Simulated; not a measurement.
# BaAlH5 at 2 levels of theory: results, times and hardware

The system is a periodic cell of composition BaAlH5. A run at the r²SCAN level (28 atoms, 3×4×6 k mesh) finished in 1.9 min, on 1 thread of an Intel Xeon Platinum 8259CL (Cascade Lake).

Cell: 28 atoms, space group Pna2_1, edges of 9.232, 7.061 and 5.102 Å, angles of 90°, 11.88 Å³ per atom. Single points with forces and stress, run with an electronic-structure code. Settings: no spin polarisation.

| Method | Basis | k mesh | Gap (eV) | Pressure (GPa) | Largest force (eV/Å) | Wall time | Hardware | Notes |
| --- | --- | --- | --- | --- | --- | --- | --- | --- |
| PBE | PAW, 420 eV | 2×4×4 | 2.80 | 0.3 | 0.153 | 25 s | 1 thread, Arm Neoverse V2 |  |
| r²SCAN | PAW, 500 eV | 3×4×6 | 3.24 | −0.5 | 0.034 | 1.9 min | 1 thread, Intel Xeon Platinum 8259CL (Cascade Lake) | also populations and field gradients |

No ratio is drawn from the two times, since the runs differ in hardware and settings.

The r²SCAN run was launched with `dft run input.yaml --threads 1 --pin off --max-ram 2560MiB --backend cpu --events-out ev --progress --plain --runs-dir out`.

Times are wall-clock times, each measured once on a host shared with other jobs, which makes it rough. The program was a development build of December 2026, and later builds may differ in speed. Gaps are read on the k mesh, which can miss the band edges. The results hold for the settings shown, and need not be converged.
